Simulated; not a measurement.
# Timings for In2N6H12: PBE, CCSD(T) and more

In2N6H12 has 20 atoms, and is taken here as neutral and with spin multiplicity 1. A run at the CCSD(T)/def2-TZVPP level needed 41 s, on one NVIDIA H100 GPU and 4 threads of an AMD EPYC 7R13 (Zen 3). Every run below took under a minute.

Neighbour distances: In–In 3.29 Å, In–N 2.06 to 2.22 Å, N–H 1.02 Å. Single points, computed with an electronic-structure code. Settings: def2-TZVPP; core potential. Hardware for each run: one NVIDIA H100 GPU and 4 threads of an AMD EPYC 7R13 (Zen 3).

| Method | Energy (hartree) | Dipole (D) | Wall time | Notes |
| --- | --- | --- | --- | --- |
| PBE-D4 | −715.88094 | 0.03 | 5.7 s | also forces |
| r²SCAN-D4 | −716.23231 | 0.03 | 6.4 s | also forces |
| B3LYP-D4 | −716.43455 | 0.04 | 5.7 s | also forces |
| PBE0-D4 | −715.89341 | 0.04 | 7.9 s | also forces |
| ωB97M-V | −716.03165 | 0.04 | 6.5 s | also forces |
| B2PLYP | −715.58171 | – | 5.1 s |  |
| MP2 | −714.26064 | – | 8.9 s |  |
| CCSD(T) | −714.35653 | – | 41 s |  |

No ratio to PBE-D4 is drawn for the higher levels, because of different settings or a GPU on a shared host.

Each time is the wall time of a single run on a shared host, where other jobs can slow it. Other jobs may have used the GPU too. The times of the program are those of a development build of December 2026. Unless noted, its times include a search for a lower state from other starts. The results hold for the settings shown, and need not be converged.
